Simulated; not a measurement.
# What PBE and CCSDT(Q) cost for TaSiH2

TaSiH2 has 4 atoms, and is taken here as neutral and with spin multiplicity 4, which need not be its ground state. A run at the CCSDT(Q)/def2-SVP level (60 basis functions) needed 3.7 min, on 1 thread of an Arm Neoverse V2. Every run below took under five minutes.

Neighbour distances: Ta–Si 2.50 Å, Si–H 1.50 Å. Single points, run with an electronic-structure code. Settings: def2-SVP (60 functions); unrestricted; core potential. Each one ran with 1 thread of an Arm Neoverse V2.

| Method | Energy (hartree) | Correlation energy (hartree) | Dipole (D) | Wall time | Notes |
| --- | --- | --- | --- | --- | --- |
| PBE | −347.30300 | – | – | 36 s |  |
| revPBE | −347.43581 | – | – | 34 s |  |
| r²SCAN | −347.43075 | – | 3.84 | 90 s | also forces |
| HF | −346.26566 | – | – | 9.0 s |  |
| B3LYP | −347.46359 | – | – | 24 s |  |
| PBE0 | −347.29016 | – | 3.90 | 23 s | also forces |
| ωB97M-V | −347.29453 | – | 3.94 | 2.7 min | also forces |
| B2PLYP | −347.09068 | – | – | 74 s | 9 frozen orbitals |
| MP2 | −346.40670 | −0.14104 | – | 15 s | 9 frozen orbitals |
| RPA@PBE | −346.57447 | −0.35953 | – | 54 s | 9 frozen orbitals |
| CCSD(T) | −346.45247 | −0.18681 | – | 80 s | 9 frozen orbitals; also forces |
| BCCD(T) | −346.45320 | −0.18754 | – | 60 s | 9 frozen orbitals |
| CCSDT(Q) | −346.45671 | −0.19105 | – | 3.7 min | 9 frozen orbitals |

No ratio to PBE is drawn for the higher levels, because of different settings or searches for a lower state. ⟨S²⟩ of the unrestricted determinant reaches 4.60, against 3.75 for a pure spin state. CCSDT(Q) lies 4.24 millihartree below CCSD(T). The T1 diagnostic reaches 0.081, so coupled cluster is less dependable here than usual.

The CCSDT(Q) run was launched with `dft run in.yaml --threads 1 --pin off --events-out ev --progress --plain --max-ram 2393MiB`.

Times are wall-clock times, each measured once on a host shared with other jobs, which makes it rough. The times of the program are those of a development build of December 2026. Unless noted, its times include a search for a lower state from other starts. The results hold for the settings shown, and need not be converged.
